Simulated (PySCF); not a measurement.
# PH3O3: results and run times by method

PH3O3 (SMILES O=[PH](O)O) has 7 atoms, and is taken here as neutral and with spin multiplicity 1. An NMR calculation at the B3LYP/pcSseg-2 level (193 basis functions) finished in 15 s in PySCF, on 1 thread of an Intel Xeon Platinum 8175M (Skylake).

Neighbour distances: P–O 1.47 to 1.62 Å, P–H 1.41 Å, O–H 0.97 Å. NMR calculations, computed with PySCF 2.14.0 (with in-house routines). Settings: pcSseg-2 (193 functions); density fitting. Each one ran with 1 thread of an Intel Xeon Platinum 8175M (Skylake).
- BLYP: 23 s; mean H shielding 26.59 ppm, HOMO–LUMO gap 6.41 eV
- PBE: 24 s; mean H shielding 26.38 ppm, HOMO–LUMO gap 6.59 eV
- B3LYP: 15 s; mean H shielding 26.68 ppm, HOMO–LUMO gap 8.34 eV
- PBE0: 15 s; mean H shielding 26.54 ppm, HOMO–LUMO gap 8.98 eV
- mPW1PW91: 15 s; mean H shielding 26.60 ppm, HOMO–LUMO gap 9.01 eV

At the same numerical settings on the same kind of machine, PBE0 took about 0.63 times as long as PBE. A ratio under one can come from fewer iterations or a quieter host.

Each time is the wall time of a single run on a shared host, where other jobs can slow it. Results belong to these settings; their convergence is not shown here.
